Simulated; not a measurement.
# The cost of calculations on C4H5NSe

C4H5NSe (SMILES Cc1cn[se]c1) has 11 atoms, and is taken here as neutral and with spin multiplicity 1. A run at the CCSD(T)/def2-SVP level (127 basis functions) took 36 s, on 2 threads of an Intel Xeon at 2.7 GHz. Every run below took under a minute.

Neighbour distances include: N–Se 1.83 Å, C–Se 1.87 Å, C–N 1.31 Å, C–C 1.37 to 1.50 Å. Single points, run with an electronic-structure code. Hardware for each run: 2 threads of an Intel Xeon at 2.7 GHz.
- MP2 (def2-TZVPP, 273 functions; 14 frozen orbitals): 17 s; energy −2609.84445 hartree, correlation energy −1.12612 hartree
- CCSD(T) (def2-SVP, 127 functions; 14 frozen orbitals): 36 s; energy −2609.18688 hartree, correlation energy −1.00555 hartree

No ratio is drawn from the two times, since the runs differ in settings.

Another geometry was used too. Neighbour distances include: N–Se 1.78 Å, C–Se 1.85 Å, C–N 1.30 Å, C–C 1.37 to 1.49 Å. Single point, computed with an electronic-structure code. Settings: def2-SVP (127 functions); no search from other starts. r²SCAN-D4 took 3.3 s on 2 threads of an Intel Xeon at 2.7 GHz. Result: energy −2611.14205 hartree.

The CCSD(T)/def2-SVP run was launched with `dft run input.yaml --threads 2 --pin off --max-ram 4350MiB --events-out events.jsonl --progress --plain --runs-dir runs`.

Times are wall-clock times, each measured once on a shared host, where other jobs can slow it. The times of the program are those of a development build of December 2026. Unless noted, its times include a search for a lower state from other starts. The results hold for the settings shown, and need not be converged.
